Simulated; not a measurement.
# How long does HSE06 take for Be4Zn2O6?

The system is an interface cell of composition Be4Zn2O6. A run at the HSE06 level (12 atoms, 4×4×1 k mesh) needed 6.4 s, on 7 threads of an Arm Neoverse V2.

Starting cell: 12 atoms, edges of 2.693, 2.693 and 14.560 Å, angles of 90°, 90° and 120°. Relaxation of the atoms and part of the cell, computed with an electronic-structure code. Further output: populations. Settings: plane waves to 420 eV with PAW; a 6×6×1 k mesh; no spin polarisation. PBEsol took 6.6 s on 7 threads of an Arm Neoverse V2. Result: gap 0.37 eV.

Another structure of this composition: 12 atoms, edges of 2.693, 2.693 and 14.706 Å, angles of 90°, 90° and 120°. Single point with forces, populations and analysis of states, computed with an electronic-structure code. Settings: plane waves to 420 eV with PAW; a 4×4×1 k mesh; no spin polarisation. HSE06 took 6.4 s on 7 threads of an Arm Neoverse V2. Result: gap 1.86 eV, largest force 0.365 eV/Å.

The HSE06 run was launched with `dft run in.yaml --threads 7 --pin off --max-ram 13300MiB --runs-dir r --events-out ev --progress --plain`.

Each time is the wall time of a single run on a host shared with other jobs, which makes it rough. The program was a development build of December 2026, and later builds may differ in speed. Gaps lie between the cell's highest filled and lowest empty level on the k mesh. Results belong to these settings; their convergence is not shown here.
